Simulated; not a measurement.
Timings for GaAlBSiH7: BLYP, CCSD(T) and more

GaAlBSiH7 has 11 atoms, and is taken here as neutral and with spin multiplicity 1. A run at the CCSD(T)/def2-TZVPP level (261 basis functions) took 87 s, on 4 threads of an Intel Xeon Platinum 8581C (Emerald Rapids). Every run below took under five minutes.

Neighbour distances include: Ga–Si 2.77 Å, Ga–Al 2.54 Å, Ga–B 2.06 Å, B–Si 2.00 Å. Single points, computed with an electronic-structure code. Each run used 4 threads of an Intel Xeon Platinum 8581C (Emerald Rapids).

Method      Basis                       Energy (hartree)  Correlation energy (hartree)  HOMO–LUMO gap (eV)  Dipole (D)  Wall time  Notes
BLYP-D4     def2-TZVPP (261 functions)  −2485.87782       –                             2.32                –           2.3 s
revPBE-D4   def2-TZVPP (261 functions)  −2485.58440       –                             2.44                –           2.0 s
B97M-V      def2-TZVPP (261 functions)  −2485.33522       –                             2.62                –           6.0 s
r²SCAN-D4   def2-TZVPP (261 functions)  −2485.73082       –                             2.69                1.58        4.1 s      also forces
HSE06-D4    def2-TZVPP (261 functions)  −2485.27470       –                             3.23                –           3.6 s
PBE0-D4     def2-TZVPP (261 functions)  −2485.29102       –                             3.97                –           3.1 s
r²SCAN0-D4  def2-TZVPP (261 functions)  −2485.69342       –                             4.14                –           4.6 s
PBE-QIDH    def2-TZVPP (261 functions)  −2484.75833       –                             –                   –           6.0 s      20 frozen orbitals
MP2         def2-QZVPP (496 functions)  −2483.70858       −0.83811                      –                   –           25 s       20 frozen orbitals
RPA@PBE     def2-TZVPP (261 functions)  −2483.77332       −1.03221                      –                   –           5.0 s      20 frozen orbitals
CCSD(T)     def2-TZVPP (261 functions)  −2483.45771       −0.64423                      –                   –           87 s       20 frozen orbitals

On like hardware and at like settings, PBE-QIDH/def2-TZVPP took about 2.7 times as long as BLYP-D4/def2-TZVPP, RPA@PBE/def2-TZVPP about 2.2 times and CCSD(T)/def2-TZVPP about 39 times. No ratio to BLYP-D4/def2-TZVPP is drawn for r²SCAN-D4/def2-TZVPP or MP2/def2-QZVPP, since the runs differ in settings.

The CCSD(T)/def2-TZVPP run was launched with:
    dft run in.yaml --threads 4 --pin off --events-out ev --progress --plain --max-ram 10444MiB

Times are wall-clock times, each measured once on a shared host, where other jobs can slow it. The times of the program are those of a development build of December 2026. Unless noted, its times include a search for a lower state from other starts. Results belong to these settings; their convergence is not shown here.
